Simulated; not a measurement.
CH6ClNSi at 2 levels of theory: results, times and hardware

CH6ClNSi has 10 atoms, and is taken here with a charge of +1 and with spin multiplicity 2. A run at the LC-ωPBE/def2-TZVPP level (230 basis functions) took 7.0 s, on 2 threads of an Intel Xeon 6975P-C (Granite Rapids). Every run below took under a minute.

Neighbour distances include: C–Cl 1.39 Å, Si–N 1.74 Å, Si–C 1.76 Å, Si–H 1.62 to 1.76 Å. No bond of normal length joins CH5ClNSi and H, which come within 1.33 Å. The geometry need not be a minimum. Single point, run with an electronic-structure code. Settings: def2-TZVPP (230 functions); unrestricted; density fitting. LC-ωPBE took 7.0 s on 2 threads of an Intel Xeon 6975P-C (Granite Rapids). Result: energy −845.41428 hartree.

Another geometry was used too. Neighbour distances include: C–Cl 2.17 Å, Si–N 1.59 Å, Si–C 1.76 Å, Si–H 1.35 to 1.76 Å. No bond of normal length joins CH5ClNSi and H, which come within 1.46 Å. The geometry need not be a minimum. Single point, computed with an electronic-structure code. Settings: def2-mTZVP (100 functions); unrestricted. B97M-V took 10 s on 2 threads of an Intel Xeon 6975P-C (Granite Rapids). Result: energy −845.33712 hartree.

The LC-ωPBE/def2-TZVPP run was launched with:
    dft run in.yaml --threads 2 --pin off --events-out ev --progress --plain --max-ram 4352MiB

Times are wall-clock times, each measured once on a host shared with other jobs, which makes it rough. The program was a development build of December 2026, and later builds may differ in speed. Unless noted, its times include a search for a lower state from other starts. The results hold for the settings shown, and need not be converged.
